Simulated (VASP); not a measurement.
# C8N4H12S4O8 at 2 levels of theory: results, times and hardware

The system is a disordered cell of composition C8N4H12S4O8. A run at the r²SCAN-D3(BJ) level (36 atoms, 1×1×1 k mesh) finished in 13 min in VASP, with 1 MPI rank on an Intel Xeon (Emerald Rapids).

Cell: 36 atoms, edges of 8.338 Å, angles of 90°, 16.10 Å³ per atom. Single point with forces and stress, run with VASP 6.6.1. Settings: plane waves to 520 eV with PAW (C, H, N, O, S); a 1×1×1 k mesh; no spin polarisation. PBE-D3(BJ) took 81 s with 1 MPI rank on an Intel Xeon Platinum 8375C (Ice Lake). Result: gap 3.04 eV, pressure −0.2 GPa, largest force 4.524 eV/Å.

The forces show that the atoms are well away from equilibrium.

Another structure of this composition: 36 atoms, edges of 9.425 Å, angles of 90°, 23.26 Å³ per atom. Single point with forces, stress and fields on a grid, computed with VASP 6.6.1. Settings: plane waves to 580 eV with PAW (C, H, N, O, S); a 1×1×1 k mesh; no spin polarisation. r²SCAN-D3(BJ) took 13 min with 1 MPI rank on an Intel Xeon (Emerald Rapids). Result: gap 2.38 eV, pressure 0.2 GPa, largest force 8.791 eV/Å.

The forces show that the atoms are well away from equilibrium. The time of r²SCAN-D3(BJ) includes a first step with PBE, which took 3.1 min.

Each step of the r²SCAN-D3(BJ) run was launched with `mpirun -np 1 vasp_gam > vasp.out`.

Times are wall-clock times, each measured once on a host shared with other jobs, which makes it rough. Gaps lie between the cell's highest filled and lowest empty level on the k mesh. The 1×1×1 mesh is coarse, and a denser one would cost more. The results hold for the settings shown, and need not be converged.
